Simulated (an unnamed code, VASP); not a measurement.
# OsSi: results and run times by method

The system is a crystal of composition OsSi. A relaxation of cell and atoms at the r²SCAN+rVV10 level (4 atoms, 6×6×6 k mesh) took 14 s in the unnamed code, on 2 threads of an AMD EPYC 7R13 (Zen 3).

Starting cell: 4 atoms, space group P6_3/mmc, edges of 4.058, 4.058 and 4.800 Å, angles of 90°, 90° and 120°, 17.11 Å³ per atom. Relaxation of cell and atoms, computed with the unnamed code. Settings: plane waves to 500 eV with PAW; a 6×6×6 k mesh; no spin polarisation. r²SCAN+rVV10 took 14 s on 2 threads of an AMD EPYC 7R13 (Zen 3). Result: relaxed volume 17.09 Å³/atom, no gap.

Another cell: 4 atoms, space group P6_3/mmc, edges of 4.094, 4.094 and 4.848 Å, angles of 90°, 90° and 120°, 17.59 Å³ per atom. Single point with forces, stress and field gradients, run with VASP 6.6.1. Settings: plane waves to 520 eV with PAW (Os, Si); a 12×12×6 k mesh; no spin polarisation; PBE. Result: no gap, pressure 0.5 GPa.

The r²SCAN+rVV10 run was launched with `dft run input.yaml --threads 2 --pin off --max-ram 20275MiB --backend cpu --events-out ev --progress --plain --runs-dir out`.

Each time is the wall time of a single run on a host shared with other jobs, which makes it rough. The times of the unnamed code are those of a development build of December 2026. Results belong to these settings; their convergence is not shown here.
